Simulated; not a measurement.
C2H7NO2Si at 8 levels of theory: results, times and hardware

C2H7NO2Si (SMILES N[SiH](C=O)CO) has 13 atoms, and is taken here as neutral and with spin multiplicity 1. A run at the CCSD(T)/def2-TZVPP level (295 basis functions) took 7.0 s, on one NVIDIA H100 GPU and 2 threads of an AMD EPYC 7R13 (Zen 3).

Neighbour distances include: Si–N 1.71 Å, Si–C 1.89 to 1.92 Å, C–O 1.21 to 1.42 Å, Si–H 1.49 Å. Single points, run with an electronic-structure code. Each one ran with one NVIDIA H100 GPU and 2 threads of an AMD EPYC 7R13 (Zen 3).

Method     Basis                       Energy (hartree)  Correlation energy (hartree)  HOMO–LUMO gap (eV)  Dipole (D)  Wall time  Notes
PBE-D4     def2-TZVPP (295 functions)  −574.77708        –                             2.65                2.68        4.0 s      also forces
r²SCAN-D4  def2-TZVPP (295 functions)  −575.06961        –                             3.10                2.74        5.5 s      also forces
B3LYP-D4   def2-TZVPP (295 functions)  −575.29005        –                             4.79                2.73        3.2 s      also forces
PBE0-D4    def2-TZVPP (295 functions)  −574.81217        –                             5.24                –           4.1 s
ωB97X-V    def2-TZVPP (295 functions)  −575.11085        –                             10.00               –           4.8 s
B2PLYP     def2-TZVPP (295 functions)  −574.91654        –                             –                   –           4.4 s      10 frozen orbitals
MP2        def2-QZVPP (565 functions)  −574.28987        −1.21414                      –                   –           7.5 s      10 frozen orbitals
CCSD(T)    def2-TZVPP (295 functions)  −574.26825        −1.21517                      –                   –           7.0 s      10 frozen orbitals

No ratio to PBE-D4/def2-TZVPP is drawn for the higher levels, because of different settings or a GPU on a shared host.

The CCSD(T)/def2-TZVPP run was launched with:
    dft run in.yaml --threads 2 --pin off --events-out ev --progress --plain --max-ram 32768MiB --backend cuda --devices 0, --max-vram 18GiB

Each time is the wall time of a single run on a host shared with other jobs, which makes it rough. Other jobs may have used the GPU too. The program was a development build of December 2026, and later builds may differ in speed. Unless noted, its times include a search for a lower state from other starts. Results belong to these settings; their convergence is not shown here.
